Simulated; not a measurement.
# What PBE and CCSD(T) cost for SiHSO

SiHSO has 4 atoms, and is taken here as neutral and with spin multiplicity 2. A run at the CCSD(T)/def2-TZVPP level (129 basis functions) needed 7.0 s, on 2 threads of an AMD EPYC 9R45 (Zen 5). Every run below took under ten seconds.

Neighbour distances: Si–S 2.06 Å, S–O 1.48 Å, S–H 1.36 Å. Single points, run with an electronic-structure code. Settings: def2-TZVPP (129 functions); unrestricted. Hardware for each run: 2 threads of an AMD EPYC 9R45 (Zen 5).

| Method | Energy (hartree) | Correlation energy (hartree) | Wall time | Notes |
| --- | --- | --- | --- | --- |
| PBE-D4 | −763.07630 | – | 1.3 s |  |
| r²SCAN-D4 | −763.36979 | – | 1.9 s |  |
| B3LYP-D4 | −763.49416 | – | 1.1 s |  |
| PBE0-D4 | −763.11702 | – | 1.1 s |  |
| ωB97M-V | −763.38595 | – | 2.5 s |  |
| CCSD(T) | −762.39682 | −0.55827 | 7.0 s | 11 frozen orbitals |

No ratio to PBE-D4 is drawn for the higher levels, because of different settings or searches for a lower state.

The CCSD(T) run was launched with `dft run in.yaml --threads 2 --pin off --events-out ev --progress --plain --max-ram 4352MiB`.

Times are wall-clock times, each measured once on a shared host, where other jobs can slow it. The times of the program are those of a development build of December 2026. Unless noted, its times include a search for a lower state from other starts. Results belong to these settings; their convergence is not shown here.
